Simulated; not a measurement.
# Timings for C4H4ClF3: HF and r²SCAN

C4H4ClF3 (SMILES FC1CC(F)C1(F)Cl) has 12 atoms, and is taken here as neutral and with spin multiplicity 1. A run at the r²SCAN-D4/def2-SVP level (136 basis functions) took 1.9 s, on 4 threads of an Arm Neoverse V1. Every run below took under ten seconds.

Neighbour distances: C–Cl 1.77 Å, C–F 1.35 to 1.36 Å, C–C 1.54 to 1.55 Å, C–H 1.09 Å. Single points, computed with an electronic-structure code. Hardware for each run: 4 threads of an Arm Neoverse V1.

| Method | Basis | Energy (hartree) | Wall time | Notes |
| --- | --- | --- | --- | --- |
| r²SCAN-D4 | def2-SVP (136 functions) | −913.78533 | 1.9 s | no search from other starts |
| HF | STO-3G (48 functions) | −900.63049 | 0.20 s |  |

No cost ratio is given, since the runs differ in settings.

The r²SCAN-D4/def2-SVP run was launched with `dft run input.yaml --threads 4 --pin off --max-ram 7830MiB --events-out events.jsonl --progress --plain --runs-dir runs`.

Times are wall-clock times, each measured once on a host shared with other jobs, which makes it rough. The times of the program are those of a development build of December 2026. Unless noted, its times include a search for a lower state from other starts. Results belong to these settings; their convergence is not shown here.
